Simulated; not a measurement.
The cost of calculations on Zr3H2O7

Zr3H2O7 has 12 atoms, and is taken here as neutral and with spin multiplicity 1. A run at the RPA@PBE/def2-TZVP level (349 basis functions) took 26 s, on 4 threads of an Arm Neoverse V1, building on an earlier run. Every run below took under a minute.

Neighbour distances include: Zr–Zr 3.05 to 3.17 Å, Zr–O 1.75 to 2.29 Å, O–O 1.48 Å, Zr–H 1.91 Å. Single points, run with an electronic-structure code. Settings: def2-TZVP (349 functions); no search from other starts; core potential; started from an earlier run. Each one ran with 4 threads of an Arm Neoverse V1.

Method     Energy (hartree)  Correlation energy (hartree)  HOMO–LUMO gap (eV)  Dipole (D)  Wall time  Notes
PBE-D4     −669.22509        –                             3.48                –           7.5 s
B97M-V     −669.57426        –                             3.94                –           32 s
r²SCAN-D4  −669.53612        –                             4.03                –           16 s
HF         −665.50305        –                             11.97               –           10 s
PBE0-D4    −669.09717        –                             5.71                6.17        21 s       also forces
B2PLYP     −669.09327        –                             –                   –           26 s       7 frozen orbitals
MP2        −668.13319        −2.63014                      –                   –           19 s       7 frozen orbitals
RPA@PBE    −669.12523        −3.82543                      –                   –           26 s       7 frozen orbitals

No ratio to PBE-D4 is drawn for the higher levels, because of different settings or a start from an earlier run.

The RPA@PBE run was launched with:
    dft run in.yaml --threads 4 --pin off --events-out ev --progress --plain --max-ram 4787MiB

Times are wall-clock times, each measured once on a shared host, where other jobs can slow it. The times of the program are those of a development build of December 2026. The results hold for the settings shown, and need not be converged.
